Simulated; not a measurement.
How long does r²SCAN take for C2H5BGa?

C2H5BGa (SMILES [CH2][B](C)[Ga]) has 9 atoms, and is taken here as neutral and with spin multiplicity 2. A run at the r²SCAN-D4/def2-SVP level (99 basis functions) took 3.3 s, on 2 threads of an Arm Neoverse V2.

Neighbour distances: Ga–B 2.23 Å, B–C 1.43 to 1.59 Å, C–H 1.09 to 1.10 Å. Single points, run with an electronic-structure code. Settings: unrestricted. Each one ran with 2 threads of an Arm Neoverse V2.

Method     Basis                    Energy (hartree)  Wall time  Notes
r²SCAN-D4  def2-SVP (99 functions)  −2028.46460       3.3 s      no search from other starts
HF         STO-3G (38 functions)    −2003.00062       3.9 s

No cost ratio is given, since the runs differ in settings. ⟨S²⟩ of the unrestricted determinant reaches 1.70, against 0.75 for a pure spin state.

The r²SCAN-D4/def2-SVP run was launched with:
    dft run input.yaml --threads 2 --pin off --max-ram 4350MiB --events-out events.jsonl --progress --plain --runs-dir runs

Each time is the wall time of a single run on a host shared with other jobs, which makes it rough. The times of the program are those of a development build of December 2026. Unless noted, its times include a search for a lower state from other starts. Results belong to these settings; their convergence is not shown here.
